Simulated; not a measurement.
What PBE and RPA@PBE cost for Na2Br2

Na2Br2 has 4 atoms, and is taken here as neutral and with spin multiplicity 5, which need not be its ground state. A run at the RPA@PBE/def2-TZVP level (160 basis functions) needed 6.0 s, on 4 threads of an Intel Xeon Platinum 8581C (Emerald Rapids), building on an earlier run.

No bond of normal length joins Na, Na, Br and Br, which come within 4.38 Å. Single points, run with an electronic-structure code. Settings: unrestricted; no search from other starts. Each one ran with 4 threads of an Intel Xeon Platinum 8581C (Emerald Rapids).

Method     Basis                      Energy (hartree)  Correlation energy (hartree)  Wall time  Notes
BLYP-D4    def2-TZVP (160 functions)  −5472.84786       –                             4.8 s      started from an earlier run
PBE-D4     def2-TZVP (160 functions)  −5471.77412       –                             4.8 s      started from an earlier run
B97M-V     def2-TZVP (160 functions)  −5471.76772       –                             22 s       started from an earlier run
r²SCAN-D4  def2-TZVP (160 functions)  −5472.68016       –                             11 s       started from an earlier run
HF         STO-3G (54 functions)      −5408.61070       –                             0.70 s
PBE0-D4    def2-TZVP (160 functions)  −5471.98452       –                             7.5 s      started from an earlier run
ωB97M-V    def2-TZVP (160 functions)  −5472.44866       –                             31 s       started from an earlier run
ωB97X-V    def2-TZVP (160 functions)  −5472.22202       –                             26 s       started from an earlier run
B2PLYP     def2-TZVP (160 functions)  −5471.87055       –                             8.5 s      20 frozen orbitals; started from an earlier run
MP2        def2-TZVP (160 functions)  −5469.31777       −0.82370                      3.7 s      20 frozen orbitals; started from an earlier run
RPA@PBE    def2-TZVP (160 functions)  −5469.75107       −1.29273                      6.0 s      20 frozen orbitals; started from an earlier run

No ratio to PBE-D4/def2-TZVP is drawn for the higher levels, because of a start from an earlier run.

The RPA@PBE/def2-TZVP run was launched with:
    dft run in.yaml --threads 4 --pin off --events-out ev --progress --plain --max-ram 3916MiB

Times are wall-clock times, each measured once on a shared host, where other jobs can slow it. The program was a development build of December 2026, and later builds may differ in speed. The results hold for the settings shown, and need not be converged.
